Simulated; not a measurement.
# The cost of calculations on Ti3Cl3

Ti3Cl3 has 6 atoms, and is taken here with a charge of −1 and with spin multiplicity 1. A run at the PBE0-D4/def2-TZVPD level (282 basis functions) took 72 s, on 4 threads of an Arm Neoverse V2. Every run below took under five minutes.

Neighbour distances: Ti–Ti 1.96 to 2.58 Å, Ti–Cl 2.24 to 2.63 Å. Single points, computed with an electronic-structure code. Settings: def2-TZVPD (282 functions); no search from other starts. Each one ran with 4 threads of an Arm Neoverse V2.
- PBE-D4 (started from an earlier run): 11 s; energy −3928.00111 hartree
- r²SCAN-D4 (started from an earlier run): 22 s; energy −3929.00197 hartree, HOMO–LUMO gap 0.17 eV
- PBE0-D4: 72 s; energy −3928.09319 hartree, HOMO–LUMO gap 1.81 eV

No ratio to PBE-D4 is drawn for r²SCAN-D4 or PBE0-D4, because of different settings or a start from an earlier run. The highest filled level lies above zero in at least one run, where the extra charge is then held only by the finite basis.

The PBE0-D4 run was launched with `dft run in.yaml --threads 4 --pin off --events-out ev --progress --plain --max-ram 4787MiB`.

Times are wall-clock times, each measured once on a shared host, where other jobs can slow it. The program was a development build of December 2026, and later builds may differ in speed. The results hold for the settings shown, and need not be converged.
